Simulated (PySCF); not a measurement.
# The cost of calculations on RaN3H6

RaN3H6 has 10 atoms, and is taken here with a charge of −1 and with spin multiplicity 1. A run at the CAM-B3LYP level (112 basis functions) finished in 6.1 s in PySCF, on 2 threads of an AMD EPYC 7R43 (Zen 3), building on an earlier run.

Neighbour distances: Ra–N 2.64 Å, N–H 1.03 Å. Single points with forces, computed with PySCF 2.14.0. Settings: Ra CRENBL with ECP78, N def2-SVP, H def2-SVP (112 functions); density fitting; started from an earlier run. Each run used 2 threads of an AMD EPYC 7R43 (Zen 3).

| Method | Energy (hartree) | HOMO–LUMO gap (eV) | Wall time |
| --- | --- | --- | --- |
| BLYP | −191.75603 | 1.78 | 6.1 s |
| CAM-B3LYP | −191.74473 | 5.36 | 6.1 s |

No cost ratio is given, because of a start from an earlier run. The highest filled level lies above zero in at least one run, where the extra charge is then held only by the finite basis.

The CAM-B3LYP run was launched with `OMP_NUM_THREADS=2 python run.py`.

Times are wall-clock times, each measured once on a shared host, where other jobs can slow it. The results hold for the settings shown, and need not be converged.
